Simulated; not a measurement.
How long does CCSD(T) take for CH4BSi?

CH4BSi has 7 atoms, and is taken here with a charge of +1 and with spin multiplicity 1. A run at the CCSD(T)/def2-TZVPP level (160 basis functions) took 10 s, on 2 threads of an Arm Neoverse V2. Every run below took under a minute.

Neighbour distances: Si–C 1.75 Å, B–C 1.44 Å, C–H 1.10 Å, B–H 1.18 Å. No bond of normal length joins CH2BSi, H and H, which come within 0.80 Å. Single points, run with an electronic-structure code. Settings: def2-TZVPP (160 functions). Each run used 2 threads of an Arm Neoverse V2.

Method     Energy (hartree)  Correlation energy (hartree)  HOMO–LUMO gap (eV)  Wall time  Notes
PBE-D4     −354.23003        –                             –                   1.2 s
r²SCAN-D4  −354.39858        –                             –                   2.1 s
B3LYP-D4   −354.51208        –                             –                   1.6 s
PBE0-D4    −354.26369        –                             5.08                1.4 s
ωB97M-V    −354.41897        –                             –                   4.7 s
CCSD(T)    −353.86432        −0.40963                      –                   10 s       7 frozen orbitals

With matching settings and hardware, r²SCAN-D4 took about 1.8 times as long as PBE-D4, ωB97M-V about 3.9 times and CCSD(T) about 8.3 times.

The CCSD(T) run was launched with:
    dft run in.yaml --threads 2 --pin off --events-out ev --progress --plain --max-ram 4352MiB

Each time is the wall time of a single run on a shared host, where other jobs can slow it. The program was a development build of December 2026, and later builds may differ in speed. Unless noted, its times include a search for a lower state from other starts. Results belong to these settings; their convergence is not shown here.
